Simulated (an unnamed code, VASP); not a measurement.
# LaTaO4: results and run times by method

The system is a crystal of composition LaTaO4. A run at the HSE06 level (12 atoms, 4×4×2 k mesh) took 3.4 min in the unnamed code, on 4 threads of an Intel Xeon Platinum 8488C (Sapphire Rapids).

Cell: 12 atoms, space group Cmc2_1, edges of 7.520, 7.520 and 5.870 Å, angles of 90°, 90° and 150.4°, 13.65 Å³ per atom. Single points with forces, stress, DOS, Bader charges, populations and fields on a grid, computed with the unnamed code. Settings: no spin polarisation. Each one ran with 4 threads of an Intel Xeon Platinum 8488C (Sapphire Rapids).
- r²SCAN (plane waves to 500 eV with PAW (an earlier set); 8×8×4 mesh; also bands on a path): 77 s; gap 4.36 eV, pressure 0.5 GPa, largest force 0.656 eV/Å
- HSE06 (plane waves to 420 eV with PAW (an earlier set); 4×4×2 mesh; also bands on a path): 3.4 min; gap 5.49 eV, pressure −0.7 GPa, largest force 0.689 eV/Å
- PBE0 (plane waves to 420 eV with PAW (an earlier set); 4×4×2 mesh): 1.8 min; gap 6.26 eV, pressure −0.7 GPa, largest force 0.680 eV/Å

No ratio to r²SCAN is drawn for HSE06 or PBE0, since the runs differ in settings. The forces show that the atoms are well away from equilibrium.

Starting cell: 12 atoms, space group Cmc2_1, edges of 7.613, 7.613 and 5.664 Å, angles of 90°, 90° and 150°, 13.70 Å³ per atom. Relaxation of cell and atoms, computed with the unnamed code. Settings: plane waves to 500 eV with PAW (an earlier set); a 2×2×2 k mesh; no spin polarisation. r²SCAN took 45 s on 4 threads of an Intel Xeon Platinum 8488C (Sapphire Rapids). Result: relaxed volume 13.65 Å³/atom, gap 4.41 eV.

Starting cell: 12 atoms, space group Cmc2_1, edges of 7.753, 7.753 and 5.668 Å, angles of 90°, 90° and 150.3°, 14.06 Å³ per atom. Relaxation of cell and atoms, run with VASP 6.6.1. Settings: plane waves to 520 eV with PAW (La, O, Ta_pv); a 7×7×5 k mesh; no spin polarisation; PBE. Result: relaxed volume 14.06 Å³/atom, gap 3.41 eV.

A busy host probably lengthened the run of PBE.

The HSE06 run was launched with `dft run input.yaml --threads 4 --pin off --max-ram 10240MiB --backend cpu --events-out ev --progress --plain --runs-dir out`.

Times are wall-clock times, each measured once on a host shared with other jobs, which makes it rough. The unnamed code was a development build of December 2026, and later builds may differ in speed. Gaps are read on the k mesh, which can miss the band edges. The 2×2×2 mesh is coarse, and a denser one would cost more. Results belong to these settings; their convergence is not shown here.
